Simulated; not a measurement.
# C5H7ClOSi: results and run times by method

C5H7ClOSi (SMILES C=C1C=C(CCl)[SiH2]O1) has 15 atoms, and is taken here as neutral and with spin multiplicity 1. A run at the CCSD(T)/def2-SVP level (155 basis functions) finished in 81 s, on 2 threads of an Intel Xeon at 2.7 GHz.

Neighbour distances include: C–Cl 1.82 Å, Si–O 1.72 Å, Si–C 1.88 Å, C–O 1.37 Å. Single points, run with an electronic-structure code. Each run used 2 threads of an Intel Xeon at 2.7 GHz.

| Method | Basis | Energy (hartree) | Correlation energy (hartree) | Wall time | Notes |
| --- | --- | --- | --- | --- | --- |
| MP2 | def2-TZVPP (368 functions) | −1018.17958 | −1.33710 | 34 s | 16 frozen orbitals |
| CCSD(T) | def2-SVP (155 functions) | −1017.44713 | −1.17509 | 81 s | 16 frozen orbitals |

No cost ratio is given, since the runs differ in settings.

Another geometry was used too. Neighbour distances include: C–Cl 1.79 Å, Si–O 1.64 Å, Si–C 1.89 Å, C–O 1.37 Å. Single point, computed with an electronic-structure code. Settings: def2-SVP (155 functions); no search from other starts. r²SCAN-D4 took 3.3 s on 2 threads of an Intel Xeon at 2.7 GHz. Result: energy −1019.01623 hartree.

The CCSD(T)/def2-SVP run was launched with `dft run input.yaml --threads 2 --pin off --max-ram 5220MiB --events-out events.jsonl --progress --plain --runs-dir runs`.

Times are wall-clock times, each measured once on a shared host, where other jobs can slow it. The times of the program are those of a development build of December 2026. Unless noted, its times include a search for a lower state from other starts. Results belong to these settings; their convergence is not shown here.
